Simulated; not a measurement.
# Fe2O2: results and run times by method

Fe2O2 has 4 atoms, and is taken here with a charge of +1 and with spin multiplicity 6, which need not be its ground state. A run at the RPA@PBE/def2-TZVP level (152 basis functions) took 2.3 s, on 4 threads of an AMD EPYC 9R45 (Zen 5), building on an earlier run.

Neighbour distances: Fe–Fe 2.56 Å, Fe–O 1.70 to 1.86 Å. Single points, run with an electronic-structure code. Settings: def2-TZVP (152 functions); unrestricted; no search from other starts; started from an earlier run. Hardware for each run: 4 threads of an AMD EPYC 9R45 (Zen 5).

| Method | Energy (hartree) | Correlation energy (hartree) | Wall time | Notes |
| --- | --- | --- | --- | --- |
| PBE-D4 | −2677.08705 | – | 2.6 s |  |
| r²SCAN-D4 | −2677.58056 | – | 6.0 s |  |
| HF | −2674.32577 | – | 7.0 s |  |
| LC-ωPBE | −2677.15763 | – | 5.0 s |  |
| PBE0-D4 | −2677.04318 | – | 6.0 s |  |
| ωB97M-V | −2677.45231 | – | 48 s |  |
| B2PLYP | −2677.12841 | – | 16 s | 12 frozen orbitals |
| MP2 | −2675.62831 | −1.30254 | 7.0 s | 12 frozen orbitals |
| RPA@PBE | −2676.23419 | −2.35921 | 2.3 s | 12 frozen orbitals |

No ratio to PBE-D4 is drawn for the higher levels, because of a start from an earlier run. ⟨S²⟩ of the unrestricted determinant reaches 10.52, against 8.75 for a pure spin state.

The RPA@PBE run was launched with `dft run in.yaml --threads 4 --pin off --events-out ev --progress --plain --max-ram 3916MiB`.

Times are wall-clock times, each measured once on a host shared with other jobs, which makes it rough. The times of the program are those of a development build of December 2026. The results hold for the settings shown, and need not be converged.
